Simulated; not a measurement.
# C10H24O6Ti at 2 levels of theory: results, times and hardware

C10H24O6Ti has 41 atoms, and is taken here with a charge of +1 and with spin multiplicity 2. A run at the PBE0-D4/def2-TZVP level (685 basis functions) finished in 9.5 s, on one NVIDIA H100 GPU and 2 threads of an AMD EPYC 7R13 (Zen 3), building on an earlier run. Every run below took under a minute.

Neighbour distances include: Ti–O 1.76 to 2.77 Å, Ti–C 2.88 to 2.93 Å, C–O 1.39 to 1.44 Å, C–C 1.52 to 1.53 Å. Single points, run with an electronic-structure code. Settings: def2-TZVP (685 functions); unrestricted; no search from other starts; density fitting; started from an earlier run. Hardware for each run: one NVIDIA H100 GPU and 2 threads of an AMD EPYC 7R13 (Zen 3).
- PBE-D4: 11 s; energy −1695.36679 hartree
- PBE0-D4: 9.5 s; energy −1695.39836 hartree

No cost ratio is given, because of a start from an earlier run.

The PBE0-D4 run was launched with `dft run in.yaml --threads 2 --pin off --events-out ev --progress --plain --max-ram 22528MiB --backend cuda --devices 0, --max-vram 18GiB`.

Each time is the wall time of a single run on a shared host, where other jobs can slow it. Other jobs may have used the GPU too. The program was a development build of December 2026, and later builds may differ in speed. The results hold for the settings shown, and need not be converged.
